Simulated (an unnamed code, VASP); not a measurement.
# How long does HSE06 take for In3Ga6As6P3?

The system is an interface cell of composition In3Ga6As6P3. A run at the HSE06 level (18 atoms, 4×4×1 k mesh) needed 11 s in the unnamed code, on one NVIDIA GB200 GPU and 8 threads of an Arm Neoverse V2.

Cell: 18 atoms, edges of 4.002, 4.002 and 30.030 Å, angles of 90°, 90° and 120°. Single point with forces, populations and analysis of states, run with the unnamed code. Settings: plane waves to 420 eV with PAW; a 4×4×1 k mesh; no spin polarisation. HSE06 took 11 s on one NVIDIA GB200 GPU and 8 threads of an Arm Neoverse V2. Result: gap 0.96 eV, largest force 0.056 eV/Å.

The cell is the same as above. Single point with forces and stress, computed with VASP 6.6.1. Settings: plane waves to 400 eV with PAW (As, Ga_d, In_d, P); a 6×6×1 k mesh; no spin polarisation. PBEsol result: gap 0.10 eV, largest force 0.052 eV/Å.

The HSE06 run was launched with `dft run in.yaml --threads 8 --pin off --max-ram 118750MiB --runs-dir r --events-out ev --progress --plain --backend cuda --devices 0, --max-vram 170GiB`.

Each time is the wall time of a single run on a shared host, where other jobs can slow it. Other jobs may have used the GPU too. The unnamed code was a development build of December 2026, and later builds may differ in speed. Gaps lie between the cell's highest filled and lowest empty level on the k mesh. Results belong to these settings; their convergence is not shown here.
